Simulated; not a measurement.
# What PBE and r²SCAN cost for Ti3H2O7

The system is a periodic cell of composition Ti3H2O7. A run at the r²SCAN level (24 atoms, 6×3×3 k mesh) took 4.2 min, on 1 thread of an Intel Xeon Platinum 8259CL (Cascade Lake). Every run below took under five minutes.

Cell: 24 atoms, space group P1, edges of 3.774, 8.383 and 9.456 Å, angles of 100.5°, 90° and 102.1°, 11.97 Å³ per atom. Single points with forces, stress, populations and field gradients, run with an electronic-structure code. Settings: a 6×3×3 k mesh; no spin polarisation. Each run used 1 thread of an Intel Xeon Platinum 8259CL (Cascade Lake).

| Method | Basis | Gap (eV) | Pressure (GPa) | Largest force (eV/Å) | Wall time |
| --- | --- | --- | --- | --- | --- |
| PBE | PAW, 420 eV | 2.89 | −0.9 | 0.219 | 2.1 min |
| r²SCAN | PAW, 500 eV | 3.26 | −4.7 | 0.522 | 4.2 min |

No ratio is drawn from the two times, since the runs differ in settings.

The r²SCAN run was launched with `dft run input.yaml --threads 1 --pin off --max-ram 2560MiB --backend cpu --events-out ev --progress --plain --runs-dir out`.

Times are wall-clock times, each measured once on a shared host, where other jobs can slow it. The times of the program are those of a development build of December 2026. Gaps are read on the k mesh, which can miss the band edges. Results belong to these settings; their convergence is not shown here.
